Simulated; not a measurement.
Mg5: results and run times by method

Mg5 has 5 atoms, and is taken here with a charge of +1 and with spin multiplicity 4, which need not be its ground state. A run at the CCSD(T)/def2-SVP level (90 basis functions) took 42 s, on 4 threads of an Arm Neoverse V1, building on an earlier run. Every run below took under a minute.

Neighbour distances: Mg–Mg 2.96 to 3.15 Å. Single points, computed with an electronic-structure code. Settings: unrestricted; no search from other starts; started from an earlier run. Each run used 4 threads of an Arm Neoverse V1.

Method   Basis                      Energy (hartree)  Correlation energy (hartree)  Wall time  Notes
PBE      def2-TZVP (160 functions)  −999.53839        –                             3.8 s
B97M-V   def2-TZVP (160 functions)  −999.92067        –                             16 s
r²SCAN   def2-TZVP (160 functions)  −1000.00887       –                             12 s
HF       def2-TZVP (160 functions)  −997.81896        –                             4.0 s
B3LYP    def2-TZVP (160 functions)  −1000.23048       –                             8.5 s
BHLYP    def2-TZVP (160 functions)  −1000.12562       –                             7.0 s
PBE0     def2-TZVP (160 functions)  −999.62271        –                             7.5 s
B2PLYP   def2-TZVP (160 functions)  −999.79638        –                             11 s       5 frozen orbitals
MP2      def2-TZVP (160 functions)  −998.74710        −0.92814                      4.8 s      5 frozen orbitals
RPA@PBE  def2-TZVP (160 functions)  −999.26814        −1.49118                      7.5 s      5 frozen orbitals
CCSD(T)  def2-SVP (90 functions)    −997.65695        −0.19338                      42 s       5 frozen orbitals

No ratio to PBE/def2-TZVP is drawn for the higher levels, because of different settings or a start from an earlier run. ⟨S²⟩ of the unrestricted determinant reaches 4.20, against 3.75 for a pure spin state.

The CCSD(T)/def2-SVP run was launched with:
    dft run in.yaml --threads 4 --pin off --events-out ev --progress --plain --max-ram 3916MiB

Each time is the wall time of a single run on a shared host, where other jobs can slow it. The times of the program are those of a development build of December 2026. Results belong to these settings; their convergence is not shown here.
